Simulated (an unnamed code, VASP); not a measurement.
# HfVF6 at 3 levels of theory: results, times and hardware

The system is a crystal of composition HfVF6. A run at the r²SCAN level (8 atoms, 6×6×6 k mesh) finished in 12 min in VASP, with 1 MPI rank on an Intel Xeon.

Cell: 8 atoms, space group Fm-3m, edges of 5.687 Å, angles of 60°, 16.25 Å³ per atom. Single points with forces, stress and populations, computed with VASP 6.6.1. Settings: spin-polarised.
- PBE+U (plane waves to 600 eV with PAW (F, Hf_pv, V_sv); 4×4×4 mesh; U = 3.25 eV on V; also fields on a grid): 2.5 min with 1 MPI rank on an Intel Xeon Platinum 8375C (Ice Lake); gap 2.93 eV, pressure 7.0 GPa, largest force 0.277 eV/Å, net moment 3.00 μB
- r²SCAN (plane waves to 660 eV with PAW (F, Hf_pv, V_sv); 6×6×6 mesh): 12 min with 1 MPI rank on an Intel Xeon; gap 2.38 eV, pressure 2.8 GPa, largest force 0.359 eV/Å, net moment 3.00 μB

No ratio is drawn from the two times, since the runs differ in hardware and settings. The time of r²SCAN includes a first step with PBE, which took 3.8 min.

Starting cell: 8 atoms, space group Fm-3m, edges of 5.755 Å, angles of 60°, 16.85 Å³ per atom. Relaxation of cell and atoms, computed with the unnamed code. Settings: plane waves to 500 eV with PAW; a 4×4×4 k mesh; spin-polarised; r²SCAN+U (U = 1.08 eV on V). Result: relaxed volume 16.89 Å³/atom, net moment 3.00 μB.

Each step of the r²SCAN run was launched with `mpirun -np 1 vasp_std > vasp.out`.

Each time is the wall time of a single run on a host shared with other jobs, which makes it rough. The unnamed code was a development build of December 2026. Gaps are read on the k mesh, which can miss the band edges. Results belong to these settings; their convergence is not shown here.
